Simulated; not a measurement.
# What PBE and HSE06 cost for CoGa63HO96

The system is a supercell of composition CoGa63HO96 with a charge of −1 per cell. A run at the HSE06 level (161 atoms, 1×1×1 k mesh) finished in 36 s, on one NVIDIA H100 GPU and 4 threads of an AMD EPYC 7R13 (Zen 3), building on an earlier run. Every run below took under a minute.

Cell: 161 atoms, edges of 12.456, 12.333 and 11.754 Å, angles of 90°, 103.7° and 90°, 10.90 Å³ per atom. Single points with forces, run with an electronic-structure code. Settings: no spin polarisation. Hardware for each run: one NVIDIA H100 GPU and 4 threads of an AMD EPYC 7R13 (Zen 3).
- PBE (plane waves to 420 eV with PAW (an earlier set); 2×2×2 shifted mesh; started from an earlier run; also populations and analysis of states): 36 s; gap 0.05 eV, largest force 0.474 eV/Å
- r²SCAN (plane waves to 500 eV with PAW (an earlier set); 1×1×1 mesh): 7.7 s; gap 0.21 eV, largest force 0.253 eV/Å
- HSE06 (plane waves to 420 eV with PAW (an earlier set); 1×1×1 mesh; started from an earlier run; also populations and analysis of states): 36 s; gap 0.72 eV, largest force 0.454 eV/Å

No ratio to PBE is drawn for r²SCAN or HSE06, since the runs differ in settings. At one k point in this cell, the results of HSE06 may be off.

Each time is the wall time of a single run on a host shared with other jobs, which makes it rough. Other jobs may have used the GPU too. The program was a development build of December 2026, and later builds may differ in speed. Gaps lie between the cell's highest filled and lowest empty level on the k mesh. The results hold for the settings shown, and need not be converged.
